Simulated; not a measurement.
# The cost of calculations on C2H7NZn

C2H7NZn has 11 atoms, and is taken here with a charge of −1 and with spin multiplicity 2. A run at the PBE0/def2-TZVPD level (225 basis functions) needed 28 s, on 2 threads of an Arm Neoverse V1. Every run below took under a minute.

Neighbour distances include: Zn–N 1.82 Å, Zn–C 1.95 Å, C–C 1.53 Å, N–H 1.02 Å. Single point, computed with an electronic-structure code. Settings: def2-TZVPD (225 functions); unrestricted; no search from other starts. PBE0 took 28 s on 2 threads of an Arm Neoverse V1. Result: energy −1914.18991 hartree.

Another geometry was used too. Neighbour distances include: Zn–N 1.82 Å, Zn–C 1.94 Å, C–C 1.53 Å, N–H 1.01 Å. Single point with forces, computed with an electronic-structure code. Settings: def2-SVP (108 functions); unrestricted; no search from other starts. B3LYP took 1.9 s on 4 threads of an Arm Neoverse V1. Result: energy −1914.20291 hartree.

The PBE0/def2-TZVPD run was launched with `dft run input.yaml --threads 2 --pin off --max-ram 5220MiB --events-out events.jsonl --progress --plain --runs-dir runs`.

Each time is the wall time of a single run on a shared host, where other jobs can slow it. The times of the program are those of a development build of December 2026. The results hold for the settings shown, and need not be converged.
